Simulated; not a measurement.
# Timings for BSiH2OICl: r²SCAN, CCSD(T) and more

BSiH2OICl (SMILES Cl[SiH]OBI) has 7 atoms, and is taken here as neutral and with spin multiplicity 2. A run at the CCSD(T)/def2-SVP level (100 basis functions) took 36 s, on 2 threads of an Arm Neoverse V1.

Neighbour distances include: B–I 2.17 Å, Si–Cl 2.07 Å, Si–O 1.70 Å, B–O 1.34 Å. Single points, run with an electronic-structure code. Settings: unrestricted; core potential. Each run used 2 threads of an Arm Neoverse V1.
- MP2 (def2-TZVPP, 224 functions; 16 frozen orbitals): 10 s; energy −1147.11531 hartree, correlation energy −1.10925 hartree
- CCSD(T) (def2-SVP, 100 functions; 16 frozen orbitals): 36 s; energy −1146.25358 hartree, correlation energy −0.64461 hartree

No cost ratio is given, since the runs differ in settings.

Another geometry was used too. Neighbour distances include: B–I 2.13 Å, Si–Cl 2.01 Å, Si–O 1.62 Å, B–O 1.31 Å. Single point, computed with an electronic-structure code. Settings: def2-SVP (100 functions); unrestricted; no search from other starts; core potential. r²SCAN-D4 took 3.9 s on 2 threads of an Arm Neoverse V1. Result: energy −1148.47003 hartree.

The CCSD(T)/def2-SVP run was launched with `dft run input.yaml --threads 2 --pin off --max-ram 4350MiB --events-out events.jsonl --progress --plain --runs-dir runs`.

Times are wall-clock times, each measured once on a host shared with other jobs, which makes it rough. The times of the program are those of a development build of December 2026. Unless noted, its times include a search for a lower state from other starts. The results hold for the settings shown, and need not be converged.
